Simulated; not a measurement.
# Cs4NiPb3Br12 at 2 levels of theory: results, times and hardware

The system is a supercell of composition Cs4NiPb3Br12. A run at the r²SCAN level (20 atoms, 2×2×2 k mesh) needed 87 s, on 4 threads of an Arm Neoverse V2.

Starting cell: 20 atoms, edges of 10.167 Å, angles of 109.5°, 40.45 Å³ per atom. Relaxation of the atoms, computed with an electronic-structure code. Further output: populations and field gradients. Settings: plane waves to 420 eV with PAW; a 2×2×2 k mesh; spin-polarised. PBE took 3.4 min on 4 threads of an Arm Neoverse V2. Result: gap 0.66 eV, net moment 2.00 μB.

Cell: 20 atoms, edges of 10.167 Å, angles of 109.5°, 40.45 Å³ per atom. Its atoms' positions may differ from those above. Single point with forces, stress, populations and field gradients, computed with an electronic-structure code. Settings: plane waves to 500 eV with PAW; a 2×2×2 k mesh; spin-polarised. r²SCAN took 87 s on 4 threads of an Arm Neoverse V2. Result: gap 1.43 eV, pressure −0.9 GPa, largest force 0.057 eV/Å, net moment 2.00 μB.

The r²SCAN run was launched with `dft run input.yaml --threads 4 --pin off --max-ram 8192MiB --backend cpu --events-out ev --progress --plain --runs-dir out`.

Times are wall-clock times, each measured once on a shared host, where other jobs can slow it. The times of the program are those of a development build of December 2026. With spin, its times can include a search for a lower state. Gaps lie between the cell's highest filled and lowest empty level on the k mesh. The results hold for the settings shown, and need not be converged.
